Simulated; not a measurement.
# The cost of calculations on Ru2Al5

Ru2Al5 has 7 atoms, and is taken here as neutral and with spin multiplicity 2. A run at the PBE0-D4/def2-TZVPD level (295 basis functions) needed 77 s, on 4 threads of an AMD EPYC 9R45 (Zen 5).

Neighbour distances: Ru–Ru 3.42 Å, Ru–Al 2.33 to 2.48 Å, Al–Al 2.87 to 2.88 Å. Single points, computed with an electronic-structure code. Settings: def2-TZVPD (295 functions); unrestricted; no search from other starts; core potential. Each run used 4 threads of an AMD EPYC 9R45 (Zen 5).

| Method | Energy (hartree) | Wall time | Notes |
| --- | --- | --- | --- |
| PBE-D4 | −1401.56531 | 17 s | started from an earlier run |
| r²SCAN-D4 | −1402.07207 | 39 s | started from an earlier run |
| PBE0-D4 | −1401.52034 | 77 s |  |

No ratio to PBE-D4 is drawn for r²SCAN-D4 or PBE0-D4, because of different settings or a start from an earlier run.

The PBE0-D4 run was launched with `dft run in.yaml --threads 4 --pin off --events-out ev --progress --plain --max-ram 4787MiB`.

Times are wall-clock times, each measured once on a shared host, where other jobs can slow it. The program was a development build of December 2026, and later builds may differ in speed. Results belong to these settings; their convergence is not shown here.
